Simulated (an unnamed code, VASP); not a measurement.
The cost of calculations on B33P32

The system is a supercell of composition B33P32 with a charge of +1 per cell.

Cell: 65 atoms, edges of 9.040 Å, angles of 90°, 11.37 Å³ per atom. Single points with forces and populations, computed with the unnamed code. Settings: no spin polarisation. Hardware for each run: one NVIDIA H100 GPU and 2 threads of an AMD EPYC 7R13 (Zen 3).

Method  Basis        k mesh         Gap (eV)  Largest force (eV/Å)  Wall time  Notes
PBE     PAW, 420 eV  1×1×1 shifted  1.67      0.146                 19 s       symmetry off; also analysis of states
PBEsol  PAW, 420 eV  2×2×2 shifted  1.54      0.428                 16 s
r²SCAN  PAW, 500 eV  1×1×1 shifted  1.94      0.307                 11 s       symmetry off; also analysis of states

No ratio to PBE is drawn for r²SCAN, since the runs differ in settings.

The cell is the same as above. Single points with forces and stress, computed with VASP 6.6.1. Settings: plane waves to 420 eV with PAW (B, P); a 1×1×1 k mesh; no spin polarisation.

Method  Largest force (eV/Å)  Hardware                                 Notes
PBEsol  0.751                 1 MPI rank, Intel Xeon (Emerald Rapids)  also fields on a grid
HSE06   0.578                 1 MPI rank, AMD EPYC 7R43 (Zen 3)        PRECFOCK = Fast

The forces show that the atoms are well away from equilibrium.

Each step of the HSE06 run was launched with:
    mpirun -np 1 vasp_gam > vasp.out

Times are wall-clock times, each measured once on a host shared with other jobs, which makes it rough. Other jobs may have used the GPU too. The unnamed code was a development build of December 2026, and later builds may differ in speed. Gaps lie between the cell's highest filled and lowest empty level on the k mesh. The results hold for the settings shown, and need not be converged.
